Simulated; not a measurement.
# The cost of calculations on AlSiH4SF

AlSiH4SF (SMILES [F][AlH][S][SiH3]) has 8 atoms, and is taken here as neutral and with spin multiplicity 3, which need not be its ground state. A run at the PBE0/def2-TZVPD level (208 basis functions) needed 2.2 min, on 1 thread of an AMD EPYC (Zen 3). Every run below took under five minutes.

Neighbour distances include: Si–S 2.18 Å, Al–S 2.18 Å, Al–F 1.68 Å, Si–H 1.50 Å. Single point, computed with an electronic-structure code. Settings: def2-TZVPD (208 functions); unrestricted. PBE0 took 2.2 min on 1 thread of an AMD EPYC (Zen 3). Result: energy −1031.90999 hartree.

Another geometry was used too. Neighbour distances include: Si–S 2.17 Å, Al–S 2.18 Å, Al–F 1.65 Å, Si–H 1.46 Å. Single point, run with an electronic-structure code. Settings: def2-SVP (88 functions); unrestricted; no search from other starts. r²SCAN-D4 took 19 s on 1 thread of an AMD EPYC (Zen 3). Result: energy −1031.79298 hartree.

The PBE0/def2-TZVPD run was launched with `dft run input.yaml --threads 1 --pin off --max-ram 2610MiB --events-out events.jsonl --progress --plain --runs-dir runs`.

Each time is the wall time of a single run on a shared host, where other jobs can slow it. The program was a development build of December 2026, and later builds may differ in speed. Unless noted, its times include a search for a lower state from other starts. Results belong to these settings; their convergence is not shown here.
